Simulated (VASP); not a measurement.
# What PBE and r²SCAN cost for Ag3Sb2

The system is a periodic cell of composition Ag3Sb2. A run at the r²SCAN level (5 atoms, 8×8×6 k mesh) finished in 24 min in VASP, with 1 MPI rank on an Intel Xeon.

Cell: 5 atoms, edges of 5.048, 5.041 and 5.555 Å, angles of 88.1°, 92.1° and 121.9°, 23.99 Å³ per atom. Single points with forces and stress, run with VASP 6.6.1. Settings: an 8×8×6 k mesh; no spin polarisation.
- PBE (plane waves to 520 eV with PAW (Ag, Sb); also fields on a grid): 6.3 min with 1 MPI rank on an AMD EPYC 9R45 (Zen 5); no gap, pressure −0.1 GPa, largest force 0.003 eV/Å
- r²SCAN (plane waves to 550 eV with PAW (Ag, Sb)): 24 min with 1 MPI rank on an Intel Xeon; no gap, pressure −1.7 GPa, largest force 0.053 eV/Å

No ratio is drawn from the two times, since the runs differ in hardware and settings. The time of r²SCAN includes a first step with PBE, which took 6.6 min.

Each step of the r²SCAN run was launched with `mpirun -np 1 vasp_std > vasp.out`.

Times are wall-clock times, each measured once on a host shared with other jobs, which makes it rough. Results belong to these settings; their convergence is not shown here.
